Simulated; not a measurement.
NSO at 2 levels of theory: results, times and hardware

NSO (SMILES [N-]=[O+][S-]) has 3 atoms, and is taken here with a charge of −1 and with spin multiplicity 1. A run at the r²SCAN-D4/def2-SVPD level (70 basis functions) needed 0.86 s, on 2 threads of an Arm Neoverse V2.

Neighbour distances: S–O 1.85 Å, N–O 1.20 Å. Single points, run with an electronic-structure code. Hardware for each run: 2 threads of an Arm Neoverse V2.

Method     Basis                     Energy (hartree)  Wall time  Notes
r²SCAN-D4  def2-SVPD (70 functions)  −527.75911        0.86 s     no search from other starts
HF         STO-3G (19 functions)     −520.44721        0.06 s

No ratio is drawn from the two times, since the runs differ in settings.

The r²SCAN-D4/def2-SVPD run was launched with:
    dft run input.yaml --threads 2 --pin off --max-ram 4350MiB --events-out events.jsonl --progress --plain --runs-dir runs

Times are wall-clock times, each measured once on a host shared with other jobs, which makes it rough. The program was a development build of December 2026, and later builds may differ in speed. Unless noted, its times include a search for a lower state from other starts. The results hold for the settings shown, and need not be converged.
